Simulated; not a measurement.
What PBE and CCSD(T) cost for CH3BClF

CH3BClF has 7 atoms, and is taken here as neutral and with spin multiplicity 1. A run at the CCSD(T)/def2-TZVPP level (177 basis functions) needed 36 s, on 2 threads of an Intel Xeon Platinum 8259CL (Cascade Lake). Every run below took under a minute.

Neighbour distances: B–Cl 1.67 Å, B–C 1.38 Å, F–H 0.94 Å, C–H 1.09 Å. No bond of normal length joins CH2BCl and HF, which come within 1.99 Å. Single points, run with an electronic-structure code. Each one ran with 2 threads of an Intel Xeon Platinum 8259CL (Cascade Lake).

Method     Basis                       Energy (hartree)  Correlation energy (hartree)  HOMO–LUMO gap (eV)  Wall time  Notes
BLYP-D4    def2-TZVPP (177 functions)  −624.84351        –                             –                   1.9 s
PBE-D4     def2-TZVPP (177 functions)  −624.49930        –                             –                   2.1 s
B97M-V     def2-TZVPP (177 functions)  −624.73054        –                             –                   6.5 s
r²SCAN-D4  def2-TZVPP (177 functions)  −624.75981        –                             –                   3.4 s
HF         STO-3G (27 functions)       −616.02963        –                             –                   0.20 s
B3LYP-D4   def2-TZVPP (177 functions)  −624.90480        –                             –                   2.7 s
PBE0-D4    def2-TZVPP (177 functions)  −624.54338        –                             5.60                2.6 s
ωB97M-V    def2-TZVPP (177 functions)  −624.79043        –                             –                   7.0 s
PBE-QIDH   def2-TZVPP (177 functions)  −624.43296        –                             –                   5.5 s      8 frozen orbitals
MP2        def2-QZVPP (331 functions)  −624.09962        −0.78084                      –                   16 s       8 frozen orbitals
RPA@PBE    def2-TZVPP (177 functions)  −624.40969        −1.15190                      –                   4.2 s      8 frozen orbitals
CCSD(T)    def2-TZVPP (177 functions)  −624.07869        −0.78004                      –                   36 s       8 frozen orbitals

On like hardware and at like settings, PBE-QIDH/def2-TZVPP took about 2.7 times as long as PBE-D4/def2-TZVPP, RPA@PBE/def2-TZVPP about 2.0 times and CCSD(T)/def2-TZVPP about 17 times. No ratio to PBE-D4/def2-TZVPP is drawn for MP2/def2-QZVPP, since the runs differ in settings.

The CCSD(T)/def2-TZVPP run was launched with:
    dft run in.yaml --threads 2 --pin off --events-out ev --progress --plain --max-ram 4352MiB

Times are wall-clock times, each measured once on a host shared with other jobs, which makes it rough. The program was a development build of December 2026, and later builds may differ in speed. Unless noted, its times include a search for a lower state from other starts. The results hold for the settings shown, and need not be converged.
